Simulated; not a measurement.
# Timings for C3H9BrO2Si: r²SCAN, CCSD(T) and more

C3H9BrO2Si (SMILES CC(CBr)O[SiH2]O) has 16 atoms, and is taken here as neutral and with spin multiplicity 1. A run at the CCSD(T)/def2-SVP level (165 basis functions) took 83 s, on 4 threads of an Arm Neoverse V1. Every run below took under five minutes.

Neighbour distances include: C–Br 1.97 Å, Si–O 1.66 to 1.67 Å, C–O 1.41 Å, C–C 1.52 to 1.53 Å. Single points, computed with an electronic-structure code. Hardware for each run: 4 threads of an Arm Neoverse V1.

| Method | Basis | Energy (hartree) | Correlation energy (hartree) | Wall time | Notes |
| --- | --- | --- | --- | --- | --- |
| MP2 | def2-TZVPP (371 functions) | −3131.53912 | −1.39804 | 15 s | 19 frozen orbitals |
| CCSD(T) | def2-SVP (165 functions) | −3130.61341 | −1.21839 | 83 s | 19 frozen orbitals |

No ratio is drawn from the two times, since the runs differ in settings.

Another geometry was used too. Neighbour distances include: C–Br 1.94 Å, Si–O 1.62 to 1.63 Å, C–O 1.40 Å, C–C 1.52 to 1.53 Å. Single point, run with an electronic-structure code. Settings: def2-SVP (165 functions); no search from other starts. r²SCAN-D4 took 3.3 s on 4 threads of an Arm Neoverse V1. Result: energy −3133.12377 hartree.

The CCSD(T)/def2-SVP run was launched with `dft run input.yaml --threads 4 --pin off --max-ram 7830MiB --events-out events.jsonl --progress --plain --runs-dir runs`.

Times are wall-clock times, each measured once on a shared host, where other jobs can slow it. The program was a development build of December 2026, and later builds may differ in speed. Unless noted, its times include a search for a lower state from other starts. Results belong to these settings; their convergence is not shown here.
